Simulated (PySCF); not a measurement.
# C15H16N2O: results and run times by method

C15H16N2O (SMILES COc1ccc(N=Nc2cc(C)cc(C)c2)cc1) has 34 atoms, and is taken here as neutral and with spin multiplicity 1. An NMR calculation at the B3LYP/pcSseg-1 level (386 basis functions) needed 3.7 min in PySCF, on 1 thread of an Intel Xeon at 2.3 GHz.

Neighbour distances include: C–O 1.36 to 1.41 Å, N–N 1.27 Å, C–N 1.38 Å, C–C 1.37 to 1.50 Å. NMR calculations, run with PySCF 2.14.0 (with in-house routines). Settings: pcSseg-1 (386 functions); density fitting. Each one ran with 1 thread of an Intel Xeon at 2.3 GHz.
- PBE: 5.0 min; mean C shielding 66.7 ppm, mean H shielding 26.63 ppm, HOMO–LUMO gap 1.83 eV
- B3LYP: 3.7 min; mean C shielding 63.6 ppm, mean H shielding 26.80 ppm, HOMO–LUMO gap 3.48 eV
- PBE0: 4.0 min; mean C shielding 69.5 ppm, mean H shielding 26.62 ppm, HOMO–LUMO gap 3.83 eV

With matching settings and hardware, PBE0 took about 0.80 times as long as PBE. A ratio under one can come from fewer iterations or a quieter host.

Times are wall-clock times, each measured once on a shared host, where other jobs can slow it. Results belong to these settings; their convergence is not shown here.
